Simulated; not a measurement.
# What PBE and RPA@PBE cost for Au2Se

Au2Se has 3 atoms, and is taken here as neutral and with spin multiplicity 5, which need not be its ground state. A run at the RPA@PBE/def2-TZVP level (128 basis functions) took 4.9 s, on 4 threads of an Arm Neoverse V1, building on an earlier run. Every run below took under ten seconds.

Neighbour distances: Au–Au 2.65 Å, Au–Se 2.54 Å. Single points, run with an electronic-structure code. Settings: def2-TZVP (128 functions); unrestricted; core potential; started from an earlier run. Hardware for each run: 4 threads of an Arm Neoverse V1.

| Method | Energy (hartree) | Correlation energy (hartree) | Wall time | Notes |
| --- | --- | --- | --- | --- |
| LDA | −2669.17605 | – | 1.4 s | no search from other starts |
| PBE-D4 | −2672.71034 | – | 2.7 s | no search from other starts |
| r²SCAN-D4 | −2673.08959 | – | 7.5 s | no search from other starts |
| HF | −2669.37416 | – | 2.6 s | no search from other starts |
| BHLYP-D4 | −2672.67525 | – | 5.5 s | no search from other starts |
| HSE06-D4 | −2672.68137 | – | 4.4 s | no search from other starts |
| PBE0-D4 | −2672.67818 | – | 7.0 s |  |
| PBE-QIDH | −2671.97031 | – | 7.0 s | 9 frozen orbitals; no search from other starts |
| RPA@PBE | −2670.77071 | −1.47765 | 4.9 s | 9 frozen orbitals; no search from other starts |

No ratio to PBE-D4 is drawn for the higher levels, because of different settings or a start from an earlier run.

The RPA@PBE run was launched with `dft run in.yaml --threads 4 --pin off --events-out ev --progress --plain --max-ram 3916MiB`.

Each time is the wall time of a single run on a shared host, where other jobs can slow it. The times of the program are those of a development build of December 2026. Unless noted, its times include a search for a lower state from other starts. The results hold for the settings shown, and need not be converged.
